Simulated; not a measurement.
# C3H6N2O: results and run times by method

C3H6N2O has 12 atoms, and is taken here as neutral and with spin multiplicity 1. A run at the CCSD(T)/def2-TZVPP level (270 basis functions) finished in 5.4 min, on 4 threads of an Arm Neoverse V1. Every run below took under ten minutes.

Neighbour distances include: C–O 1.21 Å, C–N 1.30 to 1.37 Å, C–C 1.50 Å, N–H 1.00 to 1.01 Å. Single points, computed with an electronic-structure code. Each run used 4 threads of an Arm Neoverse V1.

| Method | Basis | Energy (hartree) | Correlation energy (hartree) | HOMO–LUMO gap (eV) | Dipole (D) | Wall time | Notes |
| --- | --- | --- | --- | --- | --- | --- | --- |
| LDA | def2-TZVPP (270 functions) | −300.28317 | – | 3.48 | – | 1.4 s |  |
| BLYP-D4 | def2-TZVPP (270 functions) | −302.71429 | – | 3.60 | – | 2.4 s |  |
| B97M-V | def2-TZVPP (270 functions) | −302.74838 | – | 4.32 | – | 10 s |  |
| r²SCAN-D4 | def2-TZVPP (270 functions) | −302.62248 | – | 4.05 | 4.96 | 5.5 s | also forces |
| CAM-B3LYP-D4 | def2-TZVPP (270 functions) | −302.65647 | – | 8.80 | – | 3.6 s |  |
| HSE06-D4 | def2-TZVPP (270 functions) | −302.42927 | – | 5.38 | – | 3.4 s |  |
| PBE0-D4 | def2-TZVPP (270 functions) | −302.44530 | – | 6.17 | – | 3.2 s |  |
| B2PLYP | def2-TZVPP (270 functions) | −302.54704 | – | – | – | 7.0 s | 6 frozen orbitals |
| MP2 | def2-QZVPP (522 functions) | −302.19976 | −1.20086 | – | – | 33 s | 6 frozen orbitals |
| RPA@PBE | def2-TZVPP (270 functions) | −302.68674 | −1.77198 | – | – | 9.0 s | 6 frozen orbitals |
| CCSD(T) | def2-TZVPP (270 functions) | −302.18388 | −1.19868 | – | – | 5.4 min | 6 frozen orbitals |

At the same numerical settings on the same kind of machine, B2PLYP/def2-TZVPP took about 5.0 times as long as LDA/def2-TZVPP, RPA@PBE/def2-TZVPP about 6.4 times and CCSD(T)/def2-TZVPP about 230 times. No ratio to LDA/def2-TZVPP is drawn for r²SCAN-D4/def2-TZVPP or MP2/def2-QZVPP, since the runs differ in settings.

Each time is the wall time of a single run on a host shared with other jobs, which makes it rough. The times of the program are those of a development build of December 2026. Unless noted, its times include a search for a lower state from other starts. Results belong to these settings; their convergence is not shown here.
